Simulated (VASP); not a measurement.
# How long does r²SCAN take for Ga3BSb2?

The system is a crystal of composition Ga3BSb2. A run at the r²SCAN level (6 atoms, 8×8×8 k mesh) took 19 min in VASP, with 4 MPI ranks on an Intel Xeon Platinum 8488C (Sapphire Rapids).

Starting cell: 6 atoms, space group R-3m, edges of 5.516 Å, angles of 61.8°, 20.60 Å³ per atom. Relaxation of cell and atoms, run with VASP 6.6.1. Settings: plane waves to 500 eV with PAW (B, Ga_d, Sb); a 4×4×4 k mesh; no spin polarisation. PBE took 8.2 min with 1 MPI rank on an Intel Xeon. Result: relaxed volume 19.98 Å³/atom, no gap.

Another cell: 6 atoms, space group R-3m, edges of 7.963 Å, angles of 32.4°, 21.45 Å³ per atom. Single point with forces and stress, run with VASP 6.6.1. Settings: plane waves to 520 eV with PAW (B, Ga_d, Sb); an 8×8×8 k mesh; no spin polarisation. r²SCAN took 19 min with 4 MPI ranks on an Intel Xeon Platinum 8488C (Sapphire Rapids). Result: no gap, pressure −1.8 GPa, largest force 0.094 eV/Å.

The r²SCAN run was launched with `mpirun -np 4 vasp_std > vasp.out`.

Times are wall-clock times, each measured once on a host shared with other jobs, which makes it rough. Results belong to these settings; their convergence is not shown here.
